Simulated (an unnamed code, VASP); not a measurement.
# The cost of calculations on PbNHO4

The system is a periodic cell of composition PbNHO4. A run at the B3LYP level (7 atoms, 3×3×2 k mesh) finished in 5.0 s in the unnamed code, on 8 threads of an AMD EPYC 9R45 (Zen 5).

Cell: 7 atoms, space group P1, edges of 4.204, 4.339 and 6.729 Å, angles of 71.9°, 72.3° and 62.2°, 14.48 Å³ per atom. Single points with forces and stress, run with the unnamed code. Settings: no spin polarisation.

| Method | Basis | k mesh | Gap (eV) | Pressure (GPa) | Largest force (eV/Å) | Wall time | Hardware | Notes |
| --- | --- | --- | --- | --- | --- | --- | --- | --- |
| RPBE | PAW, 420 eV | 7×7×5 | 2.87 | 2.7 | 0.257 | 13 s | 8 threads, Arm Neoverse V1 | also bands on a path and fields on a grid |
| revPBE | PAW, 420 eV | 7×7×5 | 2.86 | 2.1 | 0.181 | 11 s | 8 threads, Arm Neoverse V1 | also bands on a path and fields on a grid |
| r²SCAN | PAW, 500 eV | 7×7×5 | 3.15 | −3.2 | 0.677 | 12 s | 8 threads, Intel Xeon Platinum 8488C (Sapphire Rapids) | also bands on a path |
| B3LYP | PAW, 420 eV | 3×3×2 | 4.48 | −2.0 | 1.095 | 5.0 s | 8 threads, AMD EPYC 9R45 (Zen 5) |  |
| HSE06 | PAW, 420 eV | 3×3×2 | 4.18 | −4.2 | 1.614 | 13 s | 8 threads, Arm Neoverse V1 | also fields on a grid |
| PBE0 | PAW, 420 eV | 3×3×2 | 4.92 | −4.3 | 1.620 | 12 s | 8 threads, Arm Neoverse V1 |  |

No ratio to RPBE is drawn for the higher levels, since the runs differ in hardware or settings.

Starting cell: 7 atoms, edges of 4.275, 5.609 and 5.670 Å, angles of 100°, 111.9° and 111.8°, 15.59 Å³ per atom. Relaxations of cell and atoms, computed with VASP 6.6.1. Settings: no spin polarisation.

| Method | Basis | k mesh | Relaxed volume (Å³/atom) | Gap (eV) |
| --- | --- | --- | --- | --- |
| PBE | PAW (H, N, O, Pb_d), 600 eV | 8×6×6 | 15.27 | 2.70 |
| r²SCAN-D4 | PAW (H, N, O, Pb_d), 660 eV | 6×4×4 | 13.87 | 2.93 |

The B3LYP run was launched with `dft run input.yaml --threads 8 --pin off --max-ram 20480MiB --backend cpu --events-out ev --progress --plain --runs-dir out`.

Times are wall-clock times, each measured once on a shared host, where other jobs can slow it. The times of the unnamed code are those of a development build of December 2026. Gaps are read on the k mesh, which can miss the band edges. The results hold for the settings shown, and need not be converged.
